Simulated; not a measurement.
# Timings for CFLiSn: HF and r²SCAN

CFLiSn (SMILES F[C]1=[Sn+][Li-]1) has 4 atoms, and is taken here as neutral and with spin multiplicity 3, which need not be its ground state. A run at the r²SCAN-D4/def2-SVP level (63 basis functions) needed 17 s, on 1 thread of an AMD EPYC (Zen 3).

Neighbour distances: Sn–C 2.14 Å, Li–Sn 2.77 Å, C–F 1.36 Å, Li–C 2.08 Å. Single points, run with an electronic-structure code. Settings: unrestricted. Each one ran with 1 thread of an AMD EPYC (Zen 3).

| Method | Basis | Energy (hartree) | Wall time | Notes |
| --- | --- | --- | --- | --- |
| r²SCAN-D4 | def2-SVP (63 functions) | −359.55918 | 17 s | no search from other starts; core potential |
| HF | STO-3G (42 functions) | −6105.98025 | 23 s |  |

No ratio is drawn from the two times, since the runs differ in settings.

The r²SCAN-D4/def2-SVP run was launched with `dft run input.yaml --threads 1 --pin off --max-ram 2610MiB --events-out events.jsonl --progress --plain --runs-dir runs`.

Each time is the wall time of a single run on a shared host, where other jobs can slow it. The times of the program are those of a development build of December 2026. Unless noted, its times include a search for a lower state from other starts. The results hold for the settings shown, and need not be converged.
